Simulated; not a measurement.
# Timings for Cs2F3: PBE, PBE0 and more

Cs2F3 has 5 atoms, and is taken here with a charge of +1 and with spin multiplicity 1. A run at the PBE0-D4/def2-TZVP level (151 basis functions) finished in 6.5 s, on 4 threads of an Arm Neoverse V1, building on an earlier run. Every run below took under ten seconds.

Neighbour distances: Cs–Cs 4.10 Å, Cs–F 2.61 to 2.82 Å. Single points, computed with an electronic-structure code. Settings: def2-TZVP (151 functions); no search from other starts; core potential; started from an earlier run. Each one ran with 4 threads of an Arm Neoverse V1.
- PBE-D4: 2.9 s; energy −339.46039 hartree
- r²SCAN-D4: 6.0 s; energy −339.60688 hartree
- PBE0-D4: 6.5 s; energy −339.38175 hartree, HOMO–LUMO gap 1.05 eV

No ratio to PBE-D4 is drawn for r²SCAN-D4 or PBE0-D4, because of a start from an earlier run.

The PBE0-D4 run was launched with `dft run in.yaml --threads 4 --pin off --events-out ev --progress --plain --max-ram 3916MiB`.

Each time is the wall time of a single run on a shared host, where other jobs can slow it. The times of the program are those of a development build of December 2026. The results hold for the settings shown, and need not be converged.
